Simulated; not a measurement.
# Timings for In32As32N: PBEsol and HSE06

The system is a supercell of composition In32As32N. A run at the HSE06 level (65 atoms, 1×1×1 shifted k mesh) took 3.7 min, on one NVIDIA H100 GPU and 4 threads of an AMD EPYC 7R13 (Zen 3). Every run below took under five minutes.

Cell: 65 atoms, edges of 12.175 Å, angles of 90°, 27.76 Å³ per atom. Single point with forces, populations and analysis of states, run with an electronic-structure code. Settings: plane waves to 420 eV with PAW; a 1×1×1 shifted k mesh; spin-polarised; symmetry off. HSE06 took 3.7 min on one NVIDIA H100 GPU and 4 threads of an AMD EPYC 7R13 (Zen 3). Result: gap 0.92 eV, largest force 0.140 eV/Å, net moment 1.00 μB.

At one k point in this cell, the results of HSE06 may be off.

Starting cell: 65 atoms, edges of 12.175 Å, angles of 90°, 27.76 Å³ per atom. Its atoms' positions may differ from those above. Relaxation of the atoms, run with an electronic-structure code. Further output: populations. Settings: plane waves to 420 eV with PAW; a 1×1×1 shifted k mesh; spin-polarised; symmetry off. PBEsol took 48 s on one NVIDIA H100 GPU and 4 threads of an AMD EPYC 7R13 (Zen 3). Result: gap 0.44 eV, net moment 1.00 μB.

The HSE06 run was launched with `dft run in.yaml --threads 4 --pin off --max-ram 42750MiB --runs-dir r --events-out ev --progress --plain --backend cuda --devices 0, --max-vram 37GiB`.

Each time is the wall time of a single run on a host shared with other jobs, which makes it rough. Other jobs may have used the GPU too. The program was a development build of December 2026, and later builds may differ in speed. With spin, its times can include a search for a lower state. Gaps lie between the cell's highest filled and lowest empty level on the k mesh. The results hold for the settings shown, and need not be converged.
